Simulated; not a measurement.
# CH4AlNSi at 2 levels of theory: results, times and hardware

CH4AlNSi has 8 atoms, and is taken here as neutral and with spin multiplicity 1. A geometry optimisation at the PBE0-D4/def2-TZVP level (160 basis functions) took 27 s, on 2 threads of an Intel Xeon 6975P-C (Granite Rapids). Every run below took under a minute.

Neighbour distances at the start include: Al–Si 2.42 Å, Si–N 1.71 Å, Si–C 1.71 Å, Al–N 1.75 Å. Geometry optimisation, run with an electronic-structure code. Settings: def2-TZVP (160 functions). PBE0-D4 took 27 s on 2 threads of an Intel Xeon 6975P-C (Granite Rapids). Result: energy −626.81804 hartree, dipole 3.95 D.

Neighbour distances at the start include: Al–Si 2.25 Å, Si–N 1.67 Å, Si–C 1.87 Å, Al–N 1.78 Å. Geometry optimisation, run with an electronic-structure code. Settings: def2-SVP (84 functions). PBE-D4 took 15 s on 2 threads of an Intel Xeon 6975P-C (Granite Rapids). Result: energy −626.48100 hartree, dipole 4.76 D.

The PBE0-D4/def2-TZVP run was launched with `dft run in.yaml --threads 2 --pin off --events-out ev --progress --plain --max-ram 4352MiB`.

Each time is the wall time of a single run on a host shared with other jobs, which makes it rough. The program was a development build of December 2026, and later builds may differ in speed. Unless noted, its times include a search for a lower state from other starts. The results hold for the settings shown, and need not be converged.
